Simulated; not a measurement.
# What r²SCAN and PBE0 cost for CHO2S

CHO2S (SMILES O=C=[S+]O) has 5 atoms, and is taken here with a charge of +1 and with spin multiplicity 3, which need not be its ground state. A run at the PBE0/def2-TZVPD level (172 basis functions) needed 17 s, on 1 thread of an Intel Xeon at 2.5 GHz (Skylake/Cascade Lake). Every run below took under a minute.

Neighbour distances: S–O 1.64 Å, C–S 1.70 Å, C–O 1.13 Å, O–H 0.98 Å. Single point, run with an electronic-structure code. Settings: def2-TZVPD (172 functions); unrestricted. PBE0 took 17 s on 1 thread of an Intel Xeon at 2.5 GHz (Skylake/Cascade Lake). Result: energy −586.62904 hartree.

Another geometry was used too. Neighbour distances: S–O 1.60 Å, C–S 1.64 Å, C–O 1.13 Å, O–H 0.97 Å. Single point, run with an electronic-structure code. Settings: def2-SVP (65 functions); unrestricted; no search from other starts. r²SCAN-D4 took 4.8 s on 1 thread of an Intel Xeon at 2.5 GHz (Skylake/Cascade Lake). Result: energy −586.47945 hartree.

The PBE0/def2-TZVPD run was launched with `dft run input.yaml --threads 1 --pin off --max-ram 2610MiB --events-out events.jsonl --progress --plain --runs-dir runs`.

Each time is the wall time of a single run on a shared host, where other jobs can slow it. The times of the program are those of a development build of December 2026. Unless noted, its times include a search for a lower state from other starts. The results hold for the settings shown, and need not be converged.
